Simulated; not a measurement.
# CClGeMg at 2 levels of theory: results, times and hardware

CClGeMg (SMILES [Cl][Ge]1=[C][Mg]1) has 4 atoms, and is taken here as neutral and with spin multiplicity 2. A run at the r²SCAN-D4/def2-SVP level (82 basis functions) finished in 2.8 s, on 2 threads of an Intel Xeon at 2.7 GHz. Every run below took under ten seconds.

Neighbour distances: Ge–Cl 2.19 Å, Mg–Ge 2.93 Å, Ge–C 1.86 Å, Mg–C 2.00 Å. Single points, run with an electronic-structure code. Settings: unrestricted. Each run used 2 threads of an Intel Xeon at 2.7 GHz.
- r²SCAN-D4 (def2-SVP, 82 functions; no search from other starts): 2.8 s; energy −2774.68933 hartree
- HF (STO-3G, 41 functions): 2.3 s; energy −2740.72149 hartree

No cost ratio is given, since the runs differ in settings. ⟨S²⟩ of the unrestricted determinant reaches 2.07, against 0.75 for a pure spin state.

The r²SCAN-D4/def2-SVP run was launched with `dft run input.yaml --threads 2 --pin off --max-ram 4350MiB --events-out events.jsonl --progress --plain --runs-dir runs`.

Each time is the wall time of a single run on a host shared with other jobs, which makes it rough. The times of the program are those of a development build of December 2026. Unless noted, its times include a search for a lower state from other starts. Results belong to these settings; their convergence is not shown here.
